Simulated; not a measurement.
# Timings for CH6NO: r²SCAN, CCSD(T) and more

CH6NO (SMILES C[NH2+]O) has 9 atoms, and is taken here with a charge of +1 and with spin multiplicity 1. A run at the CCSD(T)/def2-TZVP level (129 basis functions) needed 29 s, on 1 thread of an Intel Xeon at 2.5 GHz (Skylake/Cascade Lake). Every run below took under a minute.

Neighbour distances include: N–O 1.38 Å, C–N 1.48 Å, O–H 0.97 Å, N–H 1.03 Å. Single points, computed with an electronic-structure code. Each run used 1 thread of an Intel Xeon at 2.5 GHz (Skylake/Cascade Lake).

| Method | Basis | Energy (hartree) | Correlation energy (hartree) | HOMO–LUMO gap (eV) | Wall time | Notes |
| --- | --- | --- | --- | --- | --- | --- |
| PBE0 | def2-TZVPD (168 functions) | −171.24627 | – | 10.21 | 8.1 s | also forces |
| CCSD(T) | def2-TZVP (129 functions) | −171.10039 | −0.66337 | – | 29 s | 3 frozen orbitals |

No cost ratio is given, since the runs differ in settings.

Another geometry was used too. Neighbour distances include: N–O 1.39 Å, C–N 1.48 Å, O–H 0.97 Å, N–H 1.04 Å. Single point, run with an electronic-structure code. Settings: def2-SVP (72 functions); no search from other starts. r²SCAN-D4 took 2.5 s on 1 thread of an Intel Xeon at 2.5 GHz (Skylake/Cascade Lake). Result: energy −171.13708 hartree.

The CCSD(T)/def2-TZVP run was launched with `dft run input.yaml --threads 1 --pin off --max-ram 2610MiB --events-out events.jsonl --progress --plain --runs-dir runs`.

Times are wall-clock times, each measured once on a host shared with other jobs, which makes it rough. The times of the program are those of a development build of December 2026. Unless noted, its times include a search for a lower state from other starts. The results hold for the settings shown, and need not be converged.
